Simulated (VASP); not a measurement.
# The cost of calculations on Rb4Te2O6

The system is a disordered cell of composition Rb4Te2O6. A run at the r²SCAN level (12 atoms, 3×3×3 shifted k mesh) finished in 17 min in VASP, with 1 MPI rank on an AMD EPYC (Zen 5).

Cell: 12 atoms, edges of 6.276, 7.577 and 6.033 Å, angles of 83.2°, 96.4° and 84.5°, 23.45 Å³ per atom. Single point with forces and stress, computed with VASP 6.6.1. Settings: plane waves to 520 eV with PAW (O, Rb_sv, Te); a 4×2×4 k mesh; no spin polarisation. PBE took 6.9 min with 1 MPI rank on an Intel Xeon Platinum 8488C (Sapphire Rapids). Result: no gap, pressure 0.4 GPa, largest force 5.916 eV/Å.

The forces show that the atoms are well away from equilibrium.

Another structure of this composition: 12 atoms, edges of 6.128, 6.063 and 7.768 Å, angles of 102.9°, 88.5° and 94.6°, 23.37 Å³ per atom. Single point with forces, stress and fields on a grid, computed with VASP 6.6.1. Settings: plane waves to 580 eV with PAW (O, Rb_sv, Te); a 3×3×3 shifted k mesh; no spin polarisation. r²SCAN took 17 min with 1 MPI rank on an AMD EPYC (Zen 5). Result: no gap, pressure −1.9 GPa, largest force 2.828 eV/Å.

The forces show that the atoms are well away from equilibrium. The time of r²SCAN includes a first step with PBE, which took 5.5 min.

Each step of the r²SCAN run was launched with `mpirun -np 1 vasp_std > vasp.out`.

Times are wall-clock times, each measured once on a shared host, where other jobs can slow it. Results belong to these settings; their convergence is not shown here.
